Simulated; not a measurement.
# The cost of calculations on C3H4Ca

C3H4Ca (SMILES [CH2][C]([CH2])[Ca]) has 8 atoms, and is taken here as neutral and with spin multiplicity 3, which need not be its ground state. A run at the r²SCAN-D4/def2-SVP level (86 basis functions) needed 5.4 s, on 2 threads of an Intel Xeon at 2.5 GHz (Skylake/Cascade Lake). Every run below took under ten seconds.

Neighbour distances: Ca–C 2.36 Å, C–C 1.37 to 1.38 Å, C–H 1.09 Å. Single points, run with an electronic-structure code. Settings: unrestricted. Each one ran with 2 threads of an Intel Xeon at 2.5 GHz (Skylake/Cascade Lake).

| Method | Basis | Energy (hartree) | Wall time | Notes |
| --- | --- | --- | --- | --- |
| r²SCAN-D4 | def2-SVP (86 functions) | −793.91959 | 5.4 s | no search from other starts |
| HF | STO-3G (32 functions) | −784.38605 | 1.1 s |  |

No cost ratio is given, since the runs differ in settings. ⟨S²⟩ of the unrestricted determinant reaches 2.28, against 2.00 for a pure spin state.

The r²SCAN-D4/def2-SVP run was launched with `dft run input.yaml --threads 2 --pin off --max-ram 4350MiB --events-out events.jsonl --progress --plain --runs-dir runs`.

Times are wall-clock times, each measured once on a host shared with other jobs, which makes it rough. The times of the program are those of a development build of December 2026. Unless noted, its times include a search for a lower state from other starts. Results belong to these settings; their convergence is not shown here.
